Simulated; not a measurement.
AlBNH7O: results and run times by method

AlBNH7O has 11 atoms, and is taken here as neutral and with spin multiplicity 1. A geometry optimisation at the r²SCAN-D4/def2-SVP level (95 basis functions) took 56 s, on 2 threads of an Arm Neoverse V1. Every run below took under a minute.

Neighbour distances at the start include: Al–O 1.72 Å, B–O 1.39 Å, Al–H 1.58 to 1.59 Å, N–H 1.02 to 1.04 Å. No bond of normal length joins AlBH4O and NH3, which come within 2.22 Å. Geometry optimisation, computed with an electronic-structure code. Settings: def2-SVP (95 functions). r²SCAN-D4 took 56 s on 2 threads of an Arm Neoverse V1. Result: energy −401.23603 hartree, dipole 5.46 D.

Neighbour distances at the start include: Al–O 1.72 Å, B–O 1.39 Å, Al–H 1.59 to 1.60 Å, N–H 1.03 to 1.04 Å. No bond of normal length joins AlBH4O and NH3, which come within 2.22 Å. Geometry optimisation, computed with an electronic-structure code. Settings: def2-SVP (95 functions). PBE took 31 s on 2 threads of an Arm Neoverse V1. Result: energy −401.00749 hartree, dipole 5.44 D.

The r²SCAN-D4 run was launched with:
    dft run input.yaml --threads 2 --pin off --max-ram 3072MiB --backend cpu --events-out ev --progress --plain --runs-dir out

Times are wall-clock times, each measured once on a shared host, where other jobs can slow it. The program was a development build of December 2026, and later builds may differ in speed. Unless noted, its times include a search for a lower state from other starts. The results hold for the settings shown, and need not be converged.
